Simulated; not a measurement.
# C2H8AlAs at 3 levels of theory: results, times and hardware

C2H8AlAs has 12 atoms, and is taken here with a charge of +1 and with spin multiplicity 2. A run at the PBE0-D4/def2-TZVP level (195 basis functions) finished in 6.0 s, on 4 threads of an Arm Neoverse V2, building on an earlier run. Every run below took under ten seconds.

Neighbour distances: Al–As 2.46 Å, Al–C 1.97 Å, As–H 1.54 Å, C–H 1.11 Å. Single points, run with an electronic-structure code. Settings: def2-TZVP (195 functions); unrestricted; no search from other starts; started from an earlier run. Each run used 4 threads of an Arm Neoverse V2.
- PBE-D4: 3.4 s; energy −2558.49035 hartree
- r²SCAN-D4: 9.0 s; energy −2558.98889 hartree
- PBE0-D4: 6.0 s; energy −2558.58988 hartree

No ratio to PBE-D4 is drawn for r²SCAN-D4 or PBE0-D4, because of a start from an earlier run.

The PBE0-D4 run was launched with `dft run in.yaml --threads 4 --pin off --events-out ev --progress --plain --max-ram 3916MiB`.

Times are wall-clock times, each measured once on a host shared with other jobs, which makes it rough. The times of the program are those of a development build of December 2026. The results hold for the settings shown, and need not be converged.
